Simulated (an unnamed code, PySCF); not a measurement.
# The cost of calculations on C6H13F

C6H13F (SMILES CCCC(C)(C)F) has 20 atoms, and is taken here as neutral and with spin multiplicity 1. A run at the CCSD(T)/def2-SVP level (163 basis functions) finished in 63 s in the unnamed code, on 4 threads of an Arm Neoverse V1.

Neighbour distances: C–F 1.40 Å, C–C 1.52 to 1.53 Å, C–H 1.10 Å. Single points, computed with the unnamed code. Each run used 4 threads of an Arm Neoverse V1.

| Method | Basis | Energy (hartree) | Correlation energy (hartree) | Wall time | Notes |
| --- | --- | --- | --- | --- | --- |
| MP2 | def2-TZVPP (399 functions) | −335.66466 | −1.30523 | 13 s | 7 frozen orbitals |
| CCSD(T) | def2-SVP (163 functions) | −335.14814 | −1.16691 | 63 s | 7 frozen orbitals |

No ratio is drawn from the two times, since the runs differ in settings.

Another geometry was used too. Neighbour distances: C–F 1.40 Å, C–C 1.52 to 1.53 Å, C–H 1.09 Å. TDDFT calculation with polarisability, computed with PySCF 2.14.0 (with in-house routines). Settings: def2-SVPD (247 functions); density fitting; PBE0 (6 singlets and 2 triplets). Result: lowest singlet excitation 8.32 eV, HOMO–LUMO gap 9.42 eV.

Neighbour distances: C–F 1.40 Å, C–C 1.52 to 1.53 Å, C–H 1.09 Å. Single point, computed with the unnamed code. Settings: def2-SVP (163 functions); no search from other starts. r²SCAN-D4 took 2.3 s on 4 threads of an Arm Neoverse V1. Result: energy −335.87953 hartree.

The CCSD(T)/def2-SVP run was launched with `dft run input.yaml --threads 4 --pin off --max-ram 7830MiB --events-out events.jsonl --progress --plain --runs-dir runs`.

Each time is the wall time of a single run on a shared host, where other jobs can slow it. The unnamed code was a development build of December 2026, and later builds may differ in speed. Unless noted, its times include a search for a lower state from other starts. Results belong to these settings; their convergence is not shown here.
